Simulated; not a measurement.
# How long does CCSD(T) take for BSi2H4F2?

BSi2H4F2 has 9 atoms, and is taken here with a charge of +1 and with spin multiplicity 1. A run at the CCSD(T)/def2-SVP level (98 basis functions) needed 23 s, on 1 thread of an AMD EPYC (Zen 3).

Neighbour distances include: Si–Si 2.38 Å, Si–F 1.60 to 2.01 Å, B–Si 2.06 Å, B–F 1.43 Å. Single points, run with an electronic-structure code. Each run used 1 thread of an AMD EPYC (Zen 3).

| Method | Basis | Energy (hartree) | Correlation energy (hartree) | Wall time | Notes |
| --- | --- | --- | --- | --- | --- |
| MP2 | def2-TZVPP (233 functions) | −804.47708 | −0.80280 | 22 s | 13 frozen orbitals |
| CCSD(T) | def2-SVP (98 functions) | −803.85601 | −0.67920 | 23 s | 13 frozen orbitals |

No ratio is drawn from the two times, since the runs differ in settings.

The CCSD(T)/def2-SVP run was launched with `dft run input.yaml --threads 1 --pin off --max-ram 2610MiB --events-out events.jsonl --progress --plain --runs-dir runs`.

Times are wall-clock times, each measured once on a host shared with other jobs, which makes it rough. The program was a development build of December 2026, and later builds may differ in speed. Unless noted, its times include a search for a lower state from other starts. Results belong to these settings; their convergence is not shown here.
